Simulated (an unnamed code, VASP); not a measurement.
# Timings for Sr8Ca2Hf6O24: HSE06 and more

The system is a supercell of composition Sr8Ca2Hf6O24. A run at the HSE06 level (40 atoms, 1×1×1 shifted k mesh) took 35 s in the unnamed code, on one NVIDIA GB200 GPU and 8 threads of an Arm Neoverse V2.

Cell: 40 atoms, edges of 8.211 Å, angles of 90°, 13.84 Å³ per atom. Single points with forces, populations and analysis of states, computed with the unnamed code. Settings: a 1×1×1 shifted k mesh; spin-polarised; symmetry off. Each one ran with one NVIDIA GB200 GPU and 8 threads of an Arm Neoverse V2.
- r²SCAN (plane waves to 500 eV with PAW): 5.4 s; gap 0.04 eV, largest force 0.126 eV/Å, net moment 4.00 μB
- HSE06 (plane waves to 420 eV with PAW): 35 s; gap 0.49 eV, largest force 0.865 eV/Å, net moment 4.00 μB

No ratio is drawn from the two times, since the runs differ in settings. At one k point in this cell, the results of HSE06 may be off.

Cell: 40 atoms, edges of 8.211 Å, angles of 90°, 13.84 Å³ per atom. Its atoms' positions may differ from those above. Single point with forces and stress, computed with VASP 6.6.1. Settings: plane waves to 520 eV with PAW (Ca_sv, Hf_pv, O, Sr_sv); a 1×1×1 shifted k mesh; no spin polarisation; symmetry off; PBEsol. Result: no gap, pressure 0.8 GPa, largest force 0.205 eV/Å.

A busy host probably lengthened the run of PBEsol.

The HSE06 run was launched with `dft run in.yaml --threads 8 --pin off --max-ram 118750MiB --runs-dir r --events-out ev --progress --plain --backend cuda --devices 0, --max-vram 170GiB`.

Times are wall-clock times, each measured once on a shared host, where other jobs can slow it. Other jobs may have used the GPU too. The times of the unnamed code are those of a development build of December 2026. With spin, its times can include a search for a lower state. Gaps lie between the cell's highest filled and lowest empty level on the k mesh. The 1×1×1 mesh is coarse, and a denser one would cost more. The results hold for the settings shown, and need not be converged.
